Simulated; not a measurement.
# CrF2 at 11 levels of theory: results, times and hardware

CrF2 has 3 atoms, and is taken here as neutral and with spin multiplicity 3, which need not be its ground state. A run at the RPA@PBE/def2-TZVP level (107 basis functions) finished in 9.5 s, on 2 threads of an Arm Neoverse V2, building on an earlier run. Every run below took under a minute.

Neighbour distances: Cr–F 1.77 Å. Single points, computed with an electronic-structure code. Settings: def2-TZVP (107 functions); unrestricted; no search from other starts; started from an earlier run. Each run used 2 threads of an Arm Neoverse V2.

| Method | Energy (hartree) | Correlation energy (hartree) | Wall time | Notes |
| --- | --- | --- | --- | --- |
| LDA | −1240.76797 | – | 3.9 s |  |
| PBE-D4 | −1243.87845 | – | 7.5 s |  |
| B97M-V | −1243.96174 | – | 20 s |  |
| r²SCAN-D4 | −1244.19072 | – | 8.0 s |  |
| HF | −1242.32621 | – | 2.0 s |  |
| B3LYP-D4 | −1244.31499 | – | 5.5 s |  |
| HSE06-D4 | −1243.86555 | – | 6.0 s |  |
| ωB97M-V | −1244.16751 | – | 29 s |  |
| PBE-QIDH | −1243.69459 | – | 7.5 s | 7 frozen orbitals |
| MP2 | −1243.17358 | −0.84737 | 2.4 s | 7 frozen orbitals |
| RPA@PBE | −1243.56075 | −1.35886 | 9.5 s | 7 frozen orbitals |

No ratio to PBE-D4 is drawn for the higher levels, because of a start from an earlier run. ⟨S²⟩ of the unrestricted determinant reaches 3.00, against 2.00 for a pure spin state.

The RPA@PBE run was launched with `dft run in.yaml --threads 2 --pin off --events-out ev --progress --plain --max-ram 4352MiB`.

Each time is the wall time of a single run on a shared host, where other jobs can slow it. The times of the program are those of a development build of December 2026. Results belong to these settings; their convergence is not shown here.
